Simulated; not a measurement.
# How long does B3LYP take for CH3F2Ga?

CH3F2Ga has 7 atoms, and is taken here with a charge of +1 and with spin multiplicity 2. A run at the B3LYP/6-31G* level (86 basis functions) took 13 s, on 1 thread of an Arm Neoverse V2.

Neighbour distances include: Ga–F 1.76 Å, Ga–C 1.98 Å, C–F 1.39 Å, Ga–H 1.55 Å. Single points, computed with an electronic-structure code. Settings: unrestricted.

| Method | Basis | Energy (hartree) | Wall time | Hardware |
| --- | --- | --- | --- | --- |
| HF | STO-3G (36 functions) | −2135.95192 | 2.2 s | 1 thread, Arm Neoverse V2 |
| B3LYP | 6-31G* (86 functions) | −2163.84999 | 13 s | 1 thread, Arm Neoverse V2 |
| ωB97X | x2c-SVPall (89 functions) | −2182.76174 | 17 s | 1 thread, Intel Xeon Platinum 8259CL (Cascade Lake) |

No ratio to HF/STO-3G is drawn for B3LYP/6-31G* or ωB97X/x2c-SVPall, since the runs differ in hardware or settings.

The B3LYP/6-31G* run was launched with `dft run molecule.yaml --threads 1 --pin off --max-ram 2610MiB --events-out events.jsonl --progress --plain --runs-dir runs`.

Each time is the wall time of a single run on a host shared with other jobs, which makes it rough. The times of the program are those of a development build of December 2026. Unless noted, its times include a search for a lower state from other starts. The results hold for the settings shown, and need not be converged.
